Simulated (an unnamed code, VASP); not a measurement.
MnAgF3 at 2 levels of theory: results, times and hardware

The system is a crystal of composition MnAgF3. A run at the PBE0 level (5 atoms, 3×3×3 k mesh) finished in 10 min in VASP, with 4 MPI ranks on an Intel Xeon Platinum 8488C (Sapphire Rapids).

Cell: 5 atoms, space group Pm-3m, edges of 3.845 Å, angles of 90°, 11.37 Å³ per atom. Single point with populations and fields on a grid, computed with VASP 6.6.1. Settings: plane waves to 520 eV with PAW (Ag, F, Mn_pv); a 3×3×3 k mesh; spin-polarised; symmetry off. PBE0 took 10 min with 4 MPI ranks on an Intel Xeon Platinum 8488C (Sapphire Rapids). Result: no gap, pressure 30.0 GPa, net moment 4.93 μB.

The time of PBE0 includes a first step with PBE, which took 14 s.

Another cell: 5 atoms, space group Pm-3m, edges of 3.854 Å, angles of 90°, 11.45 Å³ per atom. Single point with forces and stress, run with the unnamed code. Settings: plane waves to 420 eV with PAW; a 5×5×5 k mesh; no spin polarisation; PBE. Result: no gap, pressure 10.2 GPa.

Each step of the PBE0 run was launched with:
    mpirun -np 4 vasp_std > vasp.out

Times are wall-clock times, each measured once on a shared host, where other jobs can slow it. The 3×3×3 mesh is coarse, and a denser one would cost more. Results belong to these settings; their convergence is not shown here.
